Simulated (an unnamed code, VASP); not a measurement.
# The cost of calculations on Rh8

The system is a slab of composition Rh8. A run at the r²SCAN+rVV10 level (8 atoms, 10×10×1 k mesh) finished in 2.5 min in the unnamed code, on 2 threads of an AMD EPYC 7R13 (Zen 3).

Starting cell: 8 atoms, edges of 3.860, 3.860 and 28.448 Å, angles of 90°. Relaxation of the atoms, computed with VASP 6.6.1. Settings: plane waves to 520 eV with PAW (Rh_pv); a 9×9×1 k mesh; no spin polarisation; LDA, with 2 MPI ranks on an Intel Xeon Platinum 8559C (Emerald Rapids). Result: no gap.

Another structure of this composition: 8 atoms, edges of 3.774, 3.774 and 32.464 Å, angles of 90°. Single point with forces and fields on a grid, computed with the unnamed code. Settings: plane waves to 500 eV with PAW (an earlier set); a 10×10×1 k mesh; no spin polarisation. r²SCAN+rVV10 took 2.5 min on 2 threads of an AMD EPYC 7R13 (Zen 3). Result: no gap, largest force 0.668 eV/Å.

The forces show that the atoms are well away from equilibrium.

The r²SCAN+rVV10 run was launched with `dft run input.yaml --threads 2 --pin off --max-ram 32768MiB --backend cpu --events-out ev --progress --plain --runs-dir out`.

Each time is the wall time of a single run on a shared host, where other jobs can slow it. The times of the unnamed code are those of a development build of December 2026. The results hold for the settings shown, and need not be converged.
